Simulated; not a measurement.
# Zr2O4: results and run times by method

Zr2O4 has 6 atoms, and is taken here with a charge of −1 and with spin multiplicity 2. A run at the RPA@PBE/def2-TZVPD level (240 basis functions) took 14 s, on 4 threads of an Arm Neoverse V2, building on an earlier run.

Neighbour distances: Zr–Zr 3.02 Å, Zr–O 1.81 to 2.01 Å. Single points, run with an electronic-structure code. Settings: unrestricted; core potential. Hardware for each run: 4 threads of an Arm Neoverse V2.

| Method | Basis | Energy (hartree) | Correlation energy (hartree) | Wall time | Notes |
| --- | --- | --- | --- | --- | --- |
| BLYP-D4 | def2-TZVPD (240 functions) | −395.45050 | – | 7.0 s | no search from other starts; started from an earlier run |
| PBE-D4 | def2-TZVPD (240 functions) | −395.24553 | – | 4.9 s | no search from other starts; started from an earlier run |
| r²SCAN-D4 | def2-TZVPD (240 functions) | −395.40875 | – | 15 s | no search from other starts; started from an earlier run; also forces |
| CAM-B3LYP-D4 | def2-TZVPD (240 functions) | −395.30885 | – | 21 s | no search from other starts; started from an earlier run |
| PBE0-D4 | def2-TZVPD (240 functions) | −395.14134 | – | 9.5 s | no search from other starts; started from an earlier run |
| PBE0-DH | def2-SVP (118 functions) | −394.62023 | – | 19 s | 4 frozen orbitals; also forces |
| MP2 | def2-TZVPD (240 functions) | −394.55608 | −1.63534 | 8.0 s | 4 frozen orbitals; no search from other starts; started from an earlier run |
| RPA@PBE | def2-TZVPD (240 functions) | −395.15832 | −2.37137 | 14 s | 4 frozen orbitals; no search from other starts; started from an earlier run |

No ratio to PBE-D4/def2-TZVPD is drawn for the higher levels, because of different settings or a start from an earlier run. The highest filled level lies above zero in at least one run, where the extra charge is then held only by the finite basis.

The RPA@PBE/def2-TZVPD run was launched with `dft run in.yaml --threads 4 --pin off --events-out ev --progress --plain --max-ram 4787MiB`.

Times are wall-clock times, each measured once on a shared host, where other jobs can slow it. The program was a development build of December 2026, and later builds may differ in speed. Unless noted, its times include a search for a lower state from other starts. The results hold for the settings shown, and need not be converged.
